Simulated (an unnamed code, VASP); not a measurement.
# Timings for Sr7Zr8O24: HSE06

The system is a supercell of composition Sr7Zr8O24 with a charge of −2 per cell. A run at the HSE06 level (39 atoms, 1×1×1 shifted k mesh) finished in 9.6 s in the unnamed code, on one NVIDIA GB300 GPU and 8 threads of an Arm Neoverse V2.

Cell: 39 atoms, edges of 8.260 Å, angles of 90°, 14.45 Å³ per atom. Single point with forces, populations and analysis of states, computed with the unnamed code. Settings: plane waves to 420 eV with PAW; a 1×1×1 shifted k mesh; no spin polarisation; symmetry off. HSE06 took 9.6 s on one NVIDIA GB300 GPU and 8 threads of an Arm Neoverse V2. Result: gap 5.75 eV, largest force 0.094 eV/Å.

The cell is the same as above. Single point with forces and stress, computed with VASP 6.6.1. Settings: plane waves to 520 eV with PAW (O, Sr_sv, Zr_sv); a 1×1×1 shifted k mesh; no spin polarisation; symmetry off; PBEsol. Result: largest force 0.046 eV/Å.

A busy host probably lengthened the run of PBEsol.

The HSE06 run was launched with `dft run in.yaml --threads 8 --pin off --max-ram 118750MiB --runs-dir r --events-out ev --progress --plain --backend cuda --devices 0,`.

Each time is the wall time of a single run on a host shared with other jobs, which makes it rough. Other jobs may have used the GPU too. The unnamed code was a development build of December 2026, and later builds may differ in speed. Gaps lie between the cell's highest filled and lowest empty level on the k mesh. The 1×1×1 mesh is coarse, and a denser one would cost more. Results belong to these settings; their convergence is not shown here.
